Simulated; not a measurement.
C4H4F3NOSi: results and run times by method

C4H4F3NOSi (SMILES FC(F)(F)c1coc([SiH3])n1) has 14 atoms, and is taken here as neutral and with spin multiplicity 1. A run at the CCSD(T)/def2-SVP level (164 basis functions) needed 3.9 min, on 2 threads of an Intel Xeon at 2.5 GHz (Skylake/Cascade Lake).

Neighbour distances include: Si–C 1.89 Å, C–F 1.34 to 1.35 Å, C–O 1.35 to 1.38 Å, C–N 1.30 to 1.37 Å. Single points, computed with an electronic-structure code. Hardware for each run: 2 threads of an Intel Xeon at 2.5 GHz (Skylake/Cascade Lake).

Method   Basis                       Energy (hartree)  Correlation energy (hartree)  HOMO–LUMO gap (eV)  Dipole (D)  Wall time  Notes
PBE0     def2-SVPD (248 functions)   −872.60230        –                             6.69                3.22        32 s       also forces
MP2      def2-TZVPP (377 functions)  −872.50932        −1.90972                      –                   –           68 s       14 frozen orbitals
CCSD(T)  def2-SVP (164 functions)    −871.38754        −1.59072                      –                   –           3.9 min    14 frozen orbitals

No ratio to PBE0/def2-SVPD is drawn for MP2/def2-TZVPP or CCSD(T)/def2-SVP, since the runs differ in settings.

Another geometry was used too. Neighbour distances include: Si–C 1.88 Å, C–F 1.34 to 1.35 Å, C–O 1.34 to 1.35 Å, C–N 1.30 to 1.36 Å. Single point, run with an electronic-structure code. Settings: def2-SVP (164 functions); no search from other starts. r²SCAN-D4 took 9.1 s on 2 threads of an Intel Xeon at 2.5 GHz (Skylake/Cascade Lake). Result: energy −872.98284 hartree, HOMO–LUMO gap 5.20 eV.

The CCSD(T)/def2-SVP run was launched with:
    dft run input.yaml --threads 2 --pin off --max-ram 5220MiB --events-out events.jsonl --progress --plain --runs-dir runs

Times are wall-clock times, each measured once on a host shared with other jobs, which makes it rough. The program was a development build of December 2026, and later builds may differ in speed. Unless noted, its times include a search for a lower state from other starts. The results hold for the settings shown, and need not be converged.
